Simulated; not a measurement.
SeS2 at 9 levels of theory: results, times and hardware

SeS2 has 3 atoms, and is taken here as neutral and with spin multiplicity 1. A run at the CCSD(T)/def2-TZVPP level (132 basis functions) finished in 4.6 s, on 4 threads of an Arm Neoverse V1, building on an earlier run. Every run below took under ten seconds.

Neighbour distances: Se–S 2.06 Å, S–S 1.91 Å. Single points, run with an electronic-structure code. Settings: no search from other starts; started from an earlier run. Hardware for each run: 4 threads of an Arm Neoverse V1.

Method      Basis                       Energy (hartree)  Correlation energy (hartree)  HOMO–LUMO gap (eV)  Dipole (D)  Wall time  Notes
PBE-D4      def2-TZVP (122 functions)   −3197.27912       –                             1.17                0.34        0.85 s     also forces
r²SCAN-D4   def2-TZVP (122 functions)   −3197.89881       –                             1.32                –           1.8 s
r²SCAN0-D4  def2-TZVP (122 functions)   −3197.86879       –                             2.96                –           2.1 s
ωB97M-V     def2-TZVP (122 functions)   −3197.77335       –                             6.83                –           3.1 s
ωB97X-V     def2-TZVP (122 functions)   −3197.59285       –                             6.95                –           2.6 s
B2PLYP      def2-TZVP (122 functions)   −3197.32818       –                             –                   –           1.8 s      19 frozen orbitals
MP2         def2-TZVP (122 functions)   −3195.51392       −0.62391                      –                   –           0.95 s     19 frozen orbitals
RPA@PBE     def2-TZVP (122 functions)   −3195.80742       −0.96769                      –                   –           1.2 s      19 frozen orbitals
CCSD(T)     def2-TZVPP (132 functions)  −3195.57200       −0.68187                      –                   –           4.6 s      19 frozen orbitals

No ratio to PBE-D4/def2-TZVP is drawn for the higher levels, since the runs differ in settings.

The CCSD(T)/def2-TZVPP run was launched with:
    dft run in.yaml --threads 4 --pin off --events-out ev --progress --plain --max-ram 3916MiB

Each time is the wall time of a single run on a host shared with other jobs, which makes it rough. The program was a development build of December 2026, and later builds may differ in speed. The results hold for the settings shown, and need not be converged.
